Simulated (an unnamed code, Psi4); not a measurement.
# SiNH4OCl at 2 levels of theory: results, times and hardware

SiNH4OCl has 8 atoms, and is taken here with a charge of −1 and with spin multiplicity 2. A run at the PBE0/def2-TZVPD level (202 basis functions) took 11 s in the unnamed code, on 2 threads of an AMD EPYC 7R43 (Zen 3).

Neighbour distances include: Si–Cl 2.10 Å, Si–O 1.66 Å, Si–N 1.70 Å, Si–H 1.48 Å. Single point, computed with the unnamed code. Settings: def2-TZVPD (202 functions); unrestricted; no search from other starts. PBE0 took 11 s on 2 threads of an AMD EPYC 7R43 (Zen 3). Result: energy −881.85159 hartree.

Another geometry was used too. Neighbour distances include: Si–Cl 2.10 Å, Si–O 1.66 Å, Si–N 1.72 Å, Si–H 1.48 Å. Single point, run with Psi4 1.11. Settings: def2-SVPD (126 functions); unrestricted; density fitting; B3LYP. Result: energy −881.88494 hartree.

The highest filled level lies above zero in at least one run, where the extra charge is then held only by the finite basis.

The PBE0/def2-TZVPD run was launched with `dft run input.yaml --threads 2 --pin off --max-ram 4350MiB --events-out events.jsonl --progress --plain --runs-dir runs`.

Each time is the wall time of a single run on a host shared with other jobs, which makes it rough. The times of the unnamed code are those of a development build of December 2026. Results belong to these settings; their convergence is not shown here.
